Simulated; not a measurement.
# What r²SCAN and CCSD(T) cost for B2PF

B2PF (SMILES F[B+][B-]#P) has 4 atoms, and is taken here as neutral and with spin multiplicity 1. A run at the CCSD(T)/def2-TZVPP level (135 basis functions) needed 20 s, on 1 thread of an Intel Xeon at 2.5 GHz (Skylake/Cascade Lake).

Neighbour distances: B–P 1.69 Å, B–F 1.28 Å, B–B 1.55 Å. Single points, computed with an electronic-structure code. Each run used 1 thread of an Intel Xeon at 2.5 GHz (Skylake/Cascade Lake).
- PBE0 (def2-TZVPD, 157 functions; also forces): 9.3 s; energy −490.62097 hartree, HOMO–LUMO gap 3.86 eV, dipole 2.81 D
- CCSD(T) (def2-TZVPP, 135 functions; 8 frozen orbitals): 20 s; energy −490.17913 hartree, correlation energy −0.62526 hartree

No cost ratio is given, since the runs differ in settings.

Another geometry was used too. Neighbour distances: B–P 1.69 Å, B–F 1.28 Å, B–B 1.49 Å. Single point, computed with an electronic-structure code. Settings: def2-SVP (60 functions); no search from other starts. r²SCAN-D4 took 2.2 s on 1 thread of an Intel Xeon at 2.5 GHz (Skylake/Cascade Lake). Result: energy −490.52730 hartree.

The CCSD(T)/def2-TZVPP run was launched with `dft run input.yaml --threads 1 --pin off --max-ram 2610MiB --events-out events.jsonl --progress --plain --runs-dir runs`.

Times are wall-clock times, each measured once on a host shared with other jobs, which makes it rough. The program was a development build of December 2026, and later builds may differ in speed. Unless noted, its times include a search for a lower state from other starts. Results belong to these settings; their convergence is not shown here.
